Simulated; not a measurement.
# How long does CCSDT(Q) take for InS2?

InS2 has 3 atoms, and is taken here as neutral and with spin multiplicity 4, which need not be its ground state. A run at the CCSDT(Q)/def2-SVP level (62 basis functions) finished in 2.8 min, on 1 thread of an AMD EPYC 7B13 (Zen 3).

Neighbour distances: In–S 2.24 Å. Single points, computed with an electronic-structure code. Settings: def2-SVP (62 functions); unrestricted; core potential. Each one ran with 1 thread of an AMD EPYC 7B13 (Zen 3).

| Method | Energy (hartree) | Correlation energy (hartree) | Wall time | Notes |
| --- | --- | --- | --- | --- |
| PBE | −985.83309 | – | 13 s |  |
| r²SCAN | −986.18431 | – | 51 s |  |
| HF | −983.94782 | – | 8.0 s |  |
| HSE06 | −985.86939 | – | 23 s |  |
| PBE0 | −985.88459 | – | 11 s |  |
| ωB97M-V | −986.06392 | – | 23 s |  |
| B2PLYP | −985.59246 | – | 9.0 s | 19 frozen orbitals |
| RPA@PBE | −984.37555 | −0.54700 | 20 s | 19 frozen orbitals |
| BCCD | −984.22852 | −0.28070 | 52 s | 19 frozen orbitals |
| CCSD(T) | −984.23815 | −0.29033 | 49 s | 19 frozen orbitals |
| CCSDT(Q) | −984.24287 | −0.29504 | 2.8 min | 19 frozen orbitals |

No ratio to PBE is drawn for the higher levels, because of searches for a lower state. CCSDT(Q) lies 4.72 millihartree below CCSD(T).

The CCSDT(Q) run was launched with `dft run in.yaml --threads 1 --pin off --events-out ev --progress --plain --max-ram 2393MiB`.

Each time is the wall time of a single run on a host shared with other jobs, which makes it rough. The program was a development build of December 2026, and later builds may differ in speed. Unless noted, its times include a search for a lower state from other starts. The results hold for the settings shown, and need not be converged.
